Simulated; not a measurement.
# What PBE and HSE06 cost for Cu2ZnGeS4

The system is a crystal of composition Cu2ZnGeS4. A run at the HSE06 level (16 atoms, 2×2×2 k mesh) finished in 53 s, on one NVIDIA H100 GPU and 2 threads of an AMD EPYC 7R13 (Zen 3).

Cell: 16 atoms, space group Pmn2_1, edges of 7.414, 6.481 and 6.170 Å, angles of 90°, 18.53 Å³ per atom. Single points with forces, stress and bands on a path, run with an electronic-structure code. Settings: no spin polarisation. Hardware for each run: one NVIDIA H100 GPU and 2 threads of an AMD EPYC 7R13 (Zen 3).

| Method | Basis | k mesh | Gap (eV) | Pressure (GPa) | Largest force (eV/Å) | Wall time | Notes |
| --- | --- | --- | --- | --- | --- | --- | --- |
| PBE | PAW, 420 eV | 4×4×4 | 0.58 | 2.6 | 0.206 | 28 s |  |
| r²SCAN | PAW, 500 eV | 4×4×4 | 0.91 | 0.0 | 0.001 | 22 s | also fields on a grid |
| HSE06 | PAW, 420 eV | 2×2×2 | 1.79 | 1.3 | 0.381 | 53 s | also fields on a grid |
| PBE0 | PAW, 420 eV | 2×2×2 | 2.50 | 1.1 | 0.398 | 70 s |  |

No ratio to PBE is drawn for r²SCAN, HSE06 or PBE0, since the runs differ in settings.

Starting cell: 16 atoms, space group Pmn2_1, edges of 7.504, 6.547 and 6.227 Å, angles of 90°, 19.12 Å³ per atom. Relaxation of cell and atoms, run with an electronic-structure code. Settings: plane waves to 500 eV with PAW; a 4×4×4 k mesh; no spin polarisation. r²SCAN took 62 s on one NVIDIA H100 GPU and 2 threads of an AMD EPYC 7R13 (Zen 3). Result: relaxed volume 18.53 Å³/atom, gap 0.91 eV.

Each time is the wall time of a single run on a host shared with other jobs, which makes it rough. Other jobs may have used the GPU too. The program was a development build of December 2026, and later builds may differ in speed. Gaps are read on the k mesh, which can miss the band edges. The results hold for the settings shown, and need not be converged.
